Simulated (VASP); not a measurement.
Timings for PtICl: PBE and r²SCAN

The system is a crystal of composition PtICl. A run at the r²SCAN level (3 atoms, 6×8×8 k mesh) finished in 17 min in VASP, with 1 MPI rank on an Intel Xeon (Emerald Rapids).

Cell: 3 atoms, space group Amm2, edges of 4.912, 7.232 and 7.232 Å, angles of 29.5°, 90° and 90°, 42.13 Å³ per atom. Single points with forces, stress and fields on a grid, run with VASP 6.6.1. Settings: a 6×8×8 k mesh; no spin polarisation.

Method  Basis                    Gap (eV)  Pressure (GPa)  Largest force (eV/Å)  Wall time  Hardware
PBE     PAW (Cl, I, Pt), 500 eV  0.67      −0.1            0.047                 3.6 min    1 MPI rank, Intel Xeon
r²SCAN  PAW (Cl, I, Pt), 550 eV  0.93      −0.9            0.200                 17 min     1 MPI rank, Intel Xeon (Emerald Rapids)

No ratio is drawn from the two times, since the runs differ in hardware and settings. The time of r²SCAN includes a first step with PBE, which took 3.4 min.

Each step of the r²SCAN run was launched with:
    mpirun -np 1 vasp_std > vasp.out

Times are wall-clock times, each measured once on a host shared with other jobs, which makes it rough. Gaps are read on the k mesh, which can miss the band edges. The results hold for the settings shown, and need not be converged.
